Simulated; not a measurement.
# Timings for KBa8Hf7O24: PBEsol and HSE06

The system is a supercell of composition KBa8Hf7O24. A run at the HSE06 level (40 atoms, 1×1×1 shifted k mesh) took 20 s, on one NVIDIA GB200 GPU and 8 threads of an Arm Neoverse V2.

Cell: 40 atoms, edges of 8.315 Å, angles of 90°, 14.37 Å³ per atom. Single point with forces, populations and analysis of states, computed with an electronic-structure code. Settings: plane waves to 420 eV with PAW; a 1×1×1 shifted k mesh; spin-polarised; symmetry off; total moment held. HSE06 took 20 s on one NVIDIA GB200 GPU and 8 threads of an Arm Neoverse V2. Result: gap 1.51 eV, largest force 0.257 eV/Å, net moment 1.00 μB.

At one k point in this cell, the results of HSE06 may be off.

Starting cell: 40 atoms, edges of 8.315 Å, angles of 90°, 14.37 Å³ per atom. Its atoms' positions may differ from those above. Relaxation of the atoms, computed with an electronic-structure code. Further output: populations. Settings: plane waves to 420 eV with PAW; a 1×1×1 shifted k mesh; spin-polarised; symmetry off. PBEsol took 14 s on one NVIDIA GB200 GPU and 8 threads of an Arm Neoverse V2. Result: gap 0.22 eV, net moment 3.00 μB.

The HSE06 run was launched with `dft run in.yaml --threads 8 --pin off --max-ram 118750MiB --runs-dir r --events-out ev --progress --plain --backend cuda --devices 0, --max-vram 170GiB`.

Times are wall-clock times, each measured once on a shared host, where other jobs can slow it. Other jobs may have used the GPU too. The program was a development build of December 2026, and later builds may differ in speed. With spin, its times can include a search for a lower state. Gaps lie between the cell's highest filled and lowest empty level on the k mesh. The 1×1×1 mesh is coarse, and a denser one would cost more. Some runs may not have reached the lowest state. Results belong to these settings; their convergence is not shown here.
